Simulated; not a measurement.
# What HF and r²SCAN cost for C2H2BO

C2H2BO (SMILES [CH-]=CB=O) has 6 atoms, and is taken here with a charge of −1 and with spin multiplicity 1. A run at the r²SCAN-D4/def2-SVPD level (99 basis functions) took 1.9 s, on 1 thread of an Arm Neoverse V2. Every run below took under ten seconds.

Neighbour distances: B–O 1.22 Å, C–C 1.36 Å, B–C 1.50 Å, C–H 1.13 to 1.15 Å. Single points, run with an electronic-structure code. Hardware for each run: 1 thread of an Arm Neoverse V2.
- r²SCAN-D4 (def2-SVPD, 99 functions; no search from other starts): 1.9 s; energy −177.26100 hartree
- HF (STO-3G, 22 functions): 0.08 s; energy −173.97200 hartree

No cost ratio is given, since the runs differ in settings.

The r²SCAN-D4/def2-SVPD run was launched with `dft run input.yaml --threads 1 --pin off --max-ram 2610MiB --events-out events.jsonl --progress --plain --runs-dir runs`.

Each time is the wall time of a single run on a shared host, where other jobs can slow it. The program was a development build of December 2026, and later builds may differ in speed. Unless noted, its times include a search for a lower state from other starts. Results belong to these settings; their convergence is not shown here.
